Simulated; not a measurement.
# The cost of calculations on MgS

The system is a crystal of composition MgS. A relaxation of cell and atoms at the r²SCAN+rVV10 level (8 atoms, 2×6×6 k mesh) needed 46 s, on 2 threads of an AMD EPYC 7R13 (Zen 3).

Starting cell: 8 atoms, space group Fm-3m, edges of 10.362, 3.664 and 3.665 Å, angles of 90°, 17.39 Å³ per atom. Relaxation of cell and atoms, run with an electronic-structure code. Settings: plane waves to 500 eV with PAW; a 2×6×6 k mesh; no spin polarisation. r²SCAN+rVV10 took 46 s on 2 threads of an AMD EPYC 7R13 (Zen 3). Result: relaxed volume 17.47 Å³/atom, gap 3.45 eV.

Starting cell: 8 atoms, space group Pnma, edges of 10.026, 3.351 and 4.206 Å, angles of 90°, 17.67 Å³ per atom. Relaxation of cell and atoms, computed with an electronic-structure code. Settings: plane waves to 420 eV with PAW; a 2×6×6 k mesh; no spin polarisation. PBEsol took 40 s on 2 threads of an AMD EPYC 7R13 (Zen 3). Result: relaxed volume 17.39 Å³/atom, gap 2.72 eV.

The r²SCAN+rVV10 run was launched with `dft run input.yaml --threads 2 --pin off --max-ram 29491MiB --backend cpu --events-out ev --progress --plain --runs-dir out`.

Each time is the wall time of a single run on a shared host, where other jobs can slow it. The times of the program are those of a development build of December 2026. Gaps are read on the k mesh, which can miss the band edges. Results belong to these settings; their convergence is not shown here.
